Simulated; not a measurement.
# The cost of calculations on BPNH5S2

BPNH5S2 has 10 atoms, and is taken here with a charge of −1 and with spin multiplicity 2. A run at the PBE0-DH/aug-pcseg-2 level (357 basis functions) finished in 2.4 min, on 4 threads of an Arm Neoverse V2. Every run below took under five minutes.

Neighbour distances include: S–S 2.05 Å, P–S 2.38 Å, P–N 1.65 Å, B–S 1.98 Å. Single point with forces, run with an electronic-structure code. Settings: def2-TZVP (203 functions); unrestricted; no search from other starts. BHLYP-D3(BJ)-ATM took 4.6 s on 4 threads of an Arm Neoverse V2. Result: energy −1220.37080 hartree.

Another geometry was used too. Neighbour distances include: S–S 2.11 Å, P–S 2.54 Å, P–N 1.56 Å, B–S 1.85 Å. The geometry need not be a minimum. Single point with forces, computed with an electronic-structure code. Settings: aug-pcseg-2 (357 functions); unrestricted. PBE0-DH (17 frozen orbitals) took 2.4 min on 4 threads of an Arm Neoverse V2. Result: energy −1219.84906 hartree.

The PBE0-DH/aug-pcseg-2 run was launched with `dft run in.yaml --threads 4 --pin off --events-out ev --progress --plain --max-ram 10444MiB`.

Each time is the wall time of a single run on a shared host, where other jobs can slow it. The times of the program are those of a development build of December 2026. Unless noted, its times include a search for a lower state from other starts. The results hold for the settings shown, and need not be converged.
